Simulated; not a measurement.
# How long does B3LYP take for CH30Ge19?

CH30Ge19 has 50 atoms, and is taken here with a charge of −1 and with spin multiplicity 2. A run at the B3LYP-D4/def2-TZVP level (1123 basis functions) finished in 69 s, on one NVIDIA H100 GPU and 11 threads of an AMD EPYC 7R13 (Zen 3), building on an earlier run.

Neighbour distances: Ge–Ge 2.43 to 2.44 Å, Ge–C 1.97 Å, Ge–H 1.54 to 1.55 Å, C–H 1.10 Å. Single points, run with an electronic-structure code. Settings: def2-TZVP (1123 functions); unrestricted; no search from other starts; density fitting. Hardware for each run: one NVIDIA H100 GPU and 11 threads of an AMD EPYC 7R13 (Zen 3).

| Method | Energy (hartree) | Wall time | Notes |
| --- | --- | --- | --- |
| PBE-D4 | −39513.70820 | 24 s | started from an earlier run |
| B3LYP-D4 | −39520.70206 | 69 s | started from an earlier run |
| PBE0-D4 | −39514.76740 | 1.8 min |  |

No ratio to PBE-D4 is drawn for B3LYP-D4 or PBE0-D4, because of different settings or a start from an earlier run. The highest filled level lies above zero in at least one run, where the extra charge is then held only by the finite basis.

The B3LYP-D4 run was launched with `dft run in.yaml --threads 11 --pin off --events-out ev --progress --plain --max-ram 174080MiB --backend cuda --devices 0, --max-vram 75GiB`.

Times are wall-clock times, each measured once on a shared host, where other jobs can slow it. The times of the program are those of a development build of December 2026. Results belong to these settings; their convergence is not shown here.
